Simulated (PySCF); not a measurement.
# How long does PBE0 take for CH7CuGeNS?

CH7CuGeNS has 12 atoms, and is taken here with a charge of +1 and with spin multiplicity 1. A run at the PBE0-D3(BJ)/def2-TZVP level (234 basis functions) took 36 s in PySCF, on 1 thread of an Arm Neoverse N1. Every run below took under five minutes.

Neighbour distances include: Ge–S 2.21 Å, Ge–C 2.00 Å, Cu–N 1.94 Å, C–N 1.49 Å. Single points, run with PySCF 2.14.0 (with in-house routines). Settings: density fitting. Each one ran with 1 thread of an Arm Neoverse N1.

| Method | Basis | Energy (hartree) | HOMO–LUMO gap (eV) | Wall time |
| --- | --- | --- | --- | --- |
| BP86-D3(BJ) | def2-TZVP (234 functions) | −4213.21208 | 1.12 | 82 s |
| PBE0-D3(BJ) | def2-TZVP (234 functions) | −4211.87778 | 3.18 | 36 s |
| TPSSh-D3(BJ) | cc-pVDZ (151 functions) | −4212.60037 | 2.12 | 46 s |

On like hardware and at like settings, PBE0-D3(BJ)/def2-TZVP took about 0.43 times as long as BP86-D3(BJ)/def2-TZVP. A ratio under one can come from fewer iterations or a quieter host. No ratio to BP86-D3(BJ)/def2-TZVP is drawn for TPSSh-D3(BJ)/cc-pVDZ, since the runs differ in settings.

Times are wall-clock times, each measured once on a host shared with other jobs, which makes it rough. The results hold for the settings shown, and need not be converged.
